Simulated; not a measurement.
# C2H6FNOSi: results and run times by method

C2H6FNOSi (SMILES C[SiH2]OC(=N)F) has 12 atoms, and is taken here as neutral and with spin multiplicity 1. A run at the CCSD(T)/def2-TZVPP level (281 basis functions) needed 6.3 min, on 4 threads of an Arm Neoverse V1. Every run below took under ten minutes.

Neighbour distances include: Si–O 1.68 Å, Si–C 1.85 Å, C–F 1.32 Å, C–O 1.33 Å. Single points, run with an electronic-structure code. Hardware for each run: 4 threads of an Arm Neoverse V1.

| Method | Basis | Energy (hartree) | Correlation energy (hartree) | HOMO–LUMO gap (eV) | Dipole (D) | Wall time | Notes |
| --- | --- | --- | --- | --- | --- | --- | --- |
| LDA | def2-TZVPP (281 functions) | −595.80965 | – | 5.91 | – | 1.6 s |  |
| revPBE-D4 | def2-TZVPP (281 functions) | −599.18432 | – | 6.11 | – | 2.5 s |  |
| B97M-V | def2-TZVPP (281 functions) | −599.18072 | – | 6.80 | – | 11 s |  |
| r²SCAN-D4 | def2-TZVPP (281 functions) | −599.14245 | – | 6.86 | 4.31 | 6.0 s | also forces |
| BHLYP-D4 | def2-TZVPP (281 functions) | −599.17575 | – | 10.67 | – | 4.1 s |  |
| HSE06-D4 | def2-TZVPP (281 functions) | −598.84807 | – | 7.74 | – | 4.3 s |  |
| PBE0-D4 | def2-TZVPP (281 functions) | −598.86983 | – | 8.52 | – | 3.8 s |  |
| PBE-QIDH | def2-TZVPP (281 functions) | −598.73563 | – | – | – | 8.0 s | 10 frozen orbitals |
| MP2 | def2-QZVPP (535 functions) | −598.34853 | −1.22035 | – | – | 36 s | 10 frozen orbitals |
| RPA@PBE | def2-TZVPP (281 functions) | −598.83552 | −1.80706 | – | – | 7.0 s | 10 frozen orbitals |
| CCSD(T) | def2-TZVPP (281 functions) | −598.31773 | −1.21293 | – | – | 6.3 min | 10 frozen orbitals |

At the same numerical settings on the same kind of machine, PBE-QIDH/def2-TZVPP took about 5.2 times as long as LDA/def2-TZVPP, RPA@PBE/def2-TZVPP about 4.5 times and CCSD(T)/def2-TZVPP about 240 times. No ratio to LDA/def2-TZVPP is drawn for r²SCAN-D4/def2-TZVPP or MP2/def2-QZVPP, since the runs differ in settings.

The CCSD(T)/def2-TZVPP run was launched with `dft run in.yaml --threads 4 --pin off --events-out ev --progress --plain --max-ram 10444MiB`.

Each time is the wall time of a single run on a host shared with other jobs, which makes it rough. The times of the program are those of a development build of December 2026. Unless noted, its times include a search for a lower state from other starts. The results hold for the settings shown, and need not be converged.
